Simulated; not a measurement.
Timings for C5H4ClFO: HF and r²SCAN

C5H4ClFO (SMILES FC1C=COC=C1Cl) has 12 atoms, and is taken here as neutral and with spin multiplicity 1. A run at the r²SCAN-D4/def2-SVP level (136 basis functions) took 1.9 s, on 4 threads of an Arm Neoverse V1. Every run below took under ten seconds.

Neighbour distances include: C–Cl 1.72 Å, C–F 1.41 Å, C–O 1.35 Å, C–C 1.33 to 1.50 Å. Single points, run with an electronic-structure code. Hardware for each run: 4 threads of an Arm Neoverse V1.

Method     Basis                     Energy (hartree)  Wall time  Notes
r²SCAN-D4  def2-SVP (136 functions)  −827.51758        1.9 s      no search from other starts
HF         STO-3G (48 functions)     −815.75358        0.20 s

No ratio is drawn from the two times, since the runs differ in settings.

The r²SCAN-D4/def2-SVP run was launched with:
    dft run input.yaml --threads 4 --pin off --max-ram 7830MiB --events-out events.jsonl --progress --plain --runs-dir runs

Times are wall-clock times, each measured once on a host shared with other jobs, which makes it rough. The times of the program are those of a development build of December 2026. Unless noted, its times include a search for a lower state from other starts. The results hold for the settings shown, and need not be converged.
